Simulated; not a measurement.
# MnAl47O72 at 2 levels of theory: results, times and hardware

The system is a supercell of composition MnAl47O72 with a charge of +1 per cell. A run at the HSE06 level (120 atoms, 1×1×1 shifted k mesh) finished in 45 s, on one NVIDIA GB200 GPU and 8 threads of an Arm Neoverse V2. Every run below took under a minute.

Cell: 120 atoms, edges of 9.548, 9.548 and 13.014 Å, angles of 90°, 90° and 120°, 8.56 Å³ per atom. Single point with forces, populations and analysis of states, run with an electronic-structure code. Settings: plane waves to 420 eV with PAW; a 1×1×1 shifted k mesh; spin-polarised; symmetry off. HSE06 took 45 s on one NVIDIA GB200 GPU and 8 threads of an Arm Neoverse V2. Result: gap 4.12 eV, largest force 0.157 eV/Å, net moment 3.00 μB.

Starting cell: 120 atoms, edges of 9.548, 9.548 and 13.014 Å, angles of 90°, 90° and 120°, 8.56 Å³ per atom. Its atoms' positions may differ from those above. Relaxation of the atoms, computed with an electronic-structure code. Further output: populations. Settings: plane waves to 420 eV with PAW; a 1×1×1 shifted k mesh; spin-polarised; symmetry off. PBEsol took 6.5 s on one NVIDIA GB200 GPU and 8 threads of an Arm Neoverse V2. Result: gap 2.24 eV, net moment 3.00 μB.

The HSE06 run was launched with `dft run in.yaml --threads 8 --pin off --max-ram 118750MiB --runs-dir r --events-out ev --progress --plain --backend cuda --devices 0, --max-vram 170GiB`.

Each time is the wall time of a single run on a shared host, where other jobs can slow it. Other jobs may have used the GPU too. The program was a development build of December 2026, and later builds may differ in speed. With spin, its times can include a search for a lower state. Gaps lie between the cell's highest filled and lowest empty level on the k mesh. The 1×1×1 mesh is coarse, and a denser one would cost more. Results belong to these settings; their convergence is not shown here.
